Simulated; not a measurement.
# The cost of calculations on Li4Si

The system is a crystal of composition Li4Si. A run at the r²SCAN level (5 atoms, 10×10×10 k mesh) took 25 s, on 1 thread of an Intel Xeon Platinum 8259CL (Cascade Lake).

Cell: 5 atoms, space group I4/m, edges of 4.731 Å, angles of 101.9°, 101.9° and 126.1°, 15.25 Å³ per atom. Single points with forces and stress, computed with an electronic-structure code. Settings: a 10×10×10 k mesh; no spin polarisation. Hardware for each run: 1 thread of an Intel Xeon Platinum 8259CL (Cascade Lake).

| Method | Basis | Gap (eV) | Pressure (GPa) | Largest force (eV/Å) | Wall time | Notes |
| --- | --- | --- | --- | --- | --- | --- |
| PBE | PAW, 420 eV | none | 0.0 | 0.003 | 1.7 min | also bands on a path, DOS, Bader charges, populations and fields on a grid |
| r²SCAN | PAW, 500 eV | none | 0.2 | 0.043 | 25 s |  |

No cost ratio is given, since the runs differ in settings.

The r²SCAN run was launched with `dft run input.yaml --threads 1 --pin off --max-ram 2560MiB --backend cpu --events-out ev --progress --plain --runs-dir out`.

Each time is the wall time of a single run on a shared host, where other jobs can slow it. The times of the program are those of a development build of December 2026. Results belong to these settings; their convergence is not shown here.
